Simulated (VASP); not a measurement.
# The cost of calculations on Ru4Rh

The system is a slab of composition Ru4Rh. A run at the r²SCAN level (5 atoms, 15×15×1 k mesh) finished in 9.5 min in VASP, with 1 MPI rank on an Intel Xeon. Every run below took under ten minutes.

Cell: 5 atoms, edges of 2.690, 2.690 and 24.500 Å, angles of 90°, 90° and 120°. Single point with forces and stress, computed with VASP 6.6.1. Settings: plane waves to 520 eV with PAW (Rh_pv, Ru_pv); a 15×15×1 k mesh; no spin polarisation. PBEsol took 3.1 min with 1 MPI rank on an Intel Xeon 6975P-C (Granite Rapids). Result: no gap, largest force 0.298 eV/Å.

Another structure of this composition: 5 atoms, edges of 2.704, 2.704 and 24.528 Å, angles of 90°, 90° and 120°. Single point with forces and stress, computed with VASP 6.6.1. Settings: plane waves to 440 eV with PAW (Rh_pv, Ru_pv); a 15×15×1 k mesh; no spin polarisation. r²SCAN took 9.5 min with 1 MPI rank on an Intel Xeon. Result: no gap, largest force 0.365 eV/Å.

The time of r²SCAN includes a first step with PBE, which took 3.1 min.

Each step of the r²SCAN run was launched with `mpirun -np 1 vasp_std > vasp.out`.

Each time is the wall time of a single run on a host shared with other jobs, which makes it rough. Results belong to these settings; their convergence is not shown here.
